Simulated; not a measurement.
# What PBE and CCSD(T) cost for BSi2H3

BSi2H3 has 6 atoms, and is taken here as neutral and with spin multiplicity 1. A run at the CCSD(T)/def2-TZVPP level (157 basis functions) took 21 s, on 2 threads of an Arm Neoverse N1.

Neighbour distances: Si–Si 2.13 Å, B–Si 1.93 Å, Si–H 1.68 to 1.70 Å, B–H 1.19 Å. Single points, run with an electronic-structure code. Settings: def2-TZVPP (157 functions). Each one ran with 2 threads of an Arm Neoverse N1.

| Method | Energy (hartree) | Correlation energy (hartree) | HOMO–LUMO gap (eV) | Wall time | Notes |
| --- | --- | --- | --- | --- | --- |
| PBE-D4 | −605.21418 | – | – | 2.4 s |  |
| r²SCAN-D4 | −605.47271 | – | – | 5.0 s |  |
| B3LYP-D4 | −605.60015 | – | – | 3.1 s |  |
| PBE0-D4 | −605.26569 | – | 3.25 | 2.9 s |  |
| ωB97M-V | −605.47942 | – | – | 12 s |  |
| CCSD(T) | −604.57540 | −0.39022 | – | 21 s | 11 frozen orbitals |

At the same numerical settings on the same kind of machine, r²SCAN-D4 took about 2.1 times as long as PBE-D4, ωB97M-V about 4.9 times and CCSD(T) about 8.7 times.

The CCSD(T) run was launched with `dft run in.yaml --threads 2 --pin off --events-out ev --progress --plain --max-ram 4352MiB`.

Each time is the wall time of a single run on a host shared with other jobs, which makes it rough. The times of the program are those of a development build of December 2026. Unless noted, its times include a search for a lower state from other starts. Results belong to these settings; their convergence is not shown here.
